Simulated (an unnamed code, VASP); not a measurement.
# TlSbAs2: PBEsol and r²SCAN

The system is a crystal of composition TlSbAs2. A relaxation of cell and atoms at the r²SCAN+rVV10 level (4 atoms, 6×6×6 k mesh) finished in 4.6 min in the unnamed code, on 2 threads of an Intel Xeon at 2.5 GHz (Skylake/Cascade Lake).

Starting cell: 4 atoms, space group R-3m, edges of 8.615 Å, angles of 27°, 29.07 Å³ per atom. Relaxation of cell and atoms, run with the unnamed code. Settings: plane waves to 500 eV with PAW; a 6×6×6 k mesh; no spin polarisation. r²SCAN+rVV10 took 4.6 min on 2 threads of an Intel Xeon at 2.5 GHz (Skylake/Cascade Lake). Result: relaxed volume 29.96 Å³/atom, no gap.

Another cell: 8 atoms, edges of 7.156, 14.315 and 7.154 Å, angles of 32.9°, 33.1° and 32.8°, 24.11 Å³ per atom. Single point with forces and stress, run with VASP 6.6.1. Settings: plane waves to 500 eV with PAW (As, Sb, Tl_d); a 6×4×6 k mesh; no spin polarisation; PBEsol. Result: no gap, pressure 0.1 GPa, largest force 0.010 eV/Å.

The r²SCAN+rVV10 run was launched with `dft run input.yaml --threads 2 --pin off --max-ram 2211MiB --backend cpu --events-out ev --progress --plain --runs-dir out`.

Times are wall-clock times, each measured once on a shared host, where other jobs can slow it. The times of the unnamed code are those of a development build of December 2026. The results hold for the settings shown, and need not be converged.
